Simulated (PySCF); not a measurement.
# How long does PBE0 take for C2H3NOSi?

C2H3NOSi (SMILES C1=N[SiH][O+]=C1) has 8 atoms, and is taken here with a charge of +1 and with spin multiplicity 2. A run at the PBE0-D3(BJ)/cc-pVTZ level (196 basis functions) took 16 s in PySCF, on 1 thread of an Intel Xeon Platinum 8259CL (Cascade Lake). Every run below took under a minute.

Neighbour distances include: Si–O 1.70 Å, Si–N 1.68 Å, C–O 1.32 Å, C–N 1.32 Å. Single points, computed with PySCF 2.14.0 (with in-house routines). Settings: unrestricted; density fitting. Each one ran with 1 thread of an Intel Xeon Platinum 8259CL (Cascade Lake).

| Method | Basis | Energy (hartree) | Wall time |
| --- | --- | --- | --- |
| B3LYP-D3(BJ) | def2-TZVP (179 functions) | −497.28727 | 15 s |
| PBE0-D3(BJ) | cc-pVTZ (196 functions) | −496.89843 | 16 s |

No cost ratio is given, since the runs differ in settings.

Each time is the wall time of a single run on a host shared with other jobs, which makes it rough. The results hold for the settings shown, and need not be converged.
